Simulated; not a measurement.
Timings for Al2Sb: PBE, CCSD(T) and more

Al2Sb has 3 atoms, and is taken here as neutral and with spin multiplicity 2. A run at the CCSD(T)/def2-TZVPP level (134 basis functions) took 14 s, on 4 threads of an Arm Neoverse V1, building on an earlier run. Every run below took under a minute.

Neighbour distances: Al–Sb 2.43 Å, Al–Al 2.55 Å. Single points, run with an electronic-structure code. Settings: unrestricted; no search from other starts; core potential; started from an earlier run. Each one ran with 4 threads of an Arm Neoverse V1.

Method     Basis                       Energy (hartree)  Correlation energy (hartree)  Dipole (D)  Wall time  Notes
LDA        def2-TZVP (124 functions)   −722.61407        –                             –           4.4 s
PBE-D4     def2-TZVP (124 functions)   −724.80114        –                             3.71        2.3 s      also forces
r²SCAN-D4  def2-TZVP (124 functions)   −725.10099        –                             –           4.7 s
PBE0-D4    def2-TZVP (124 functions)   −724.84091        –                             –           4.9 s
ωB97M-V    def2-TZVP (124 functions)   −724.97128        –                             –           58 s
CCSD(T)    def2-TZVPP (134 functions)  −723.51663        −0.45232                      –           14 s       14 frozen orbitals

No ratio to PBE-D4/def2-TZVP is drawn for the higher levels, since the runs differ in settings. ⟨S²⟩ of the unrestricted determinant reaches 2.46, against 0.75 for a pure spin state. The T1 diagnostic reaches 0.065, so coupled cluster is less dependable here than usual.

The CCSD(T)/def2-TZVPP run was launched with:
    dft run in.yaml --threads 4 --pin off --events-out ev --progress --plain --max-ram 3916MiB

Times are wall-clock times, each measured once on a shared host, where other jobs can slow it. The program was a development build of December 2026, and later builds may differ in speed. Results belong to these settings; their convergence is not shown here.
